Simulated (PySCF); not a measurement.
# The cost of calculations on C6H10O2

C6H10O2 (SMILES CCC(=O)OC1CC1) has 18 atoms, and is taken here as neutral and with spin multiplicity 1. An NMR calculation at the PBE0/pcSseg-1 level (186 basis functions) needed 26 s in PySCF, on 1 thread of an Arm Neoverse V2.

Neighbour distances: C–O 1.20 to 1.41 Å, C–C 1.50 to 1.52 Å, C–H 1.08 to 1.09 Å. NMR calculations, computed with PySCF 2.14.0 (with in-house routines). Settings: density fitting. Hardware for each run: 1 thread of an Arm Neoverse V2.

| Method | Basis | Mean C shielding (ppm) | Mean H shielding (ppm) | HOMO–LUMO gap (eV) | Wall time | Notes |
| --- | --- | --- | --- | --- | --- | --- |
| KT3 | pcSseg-1 (186 functions) | 138.9 | 30.14 | 5.80 | 38 s | also field gradients |
| PBE0 | pcSseg-1 (186 functions) | 139.3 | 30.09 | 8.23 | 26 s | also field gradients |
| ωB97X | IGLO-II (236 functions) | 144.5 | 30.67 | 12.86 | 43 s |  |

No ratio to KT3/pcSseg-1 is drawn for PBE0/pcSseg-1 or ωB97X/IGLO-II, since the runs differ in settings.

Each time is the wall time of a single run on a host shared with other jobs, which makes it rough. Results belong to these settings; their convergence is not shown here.
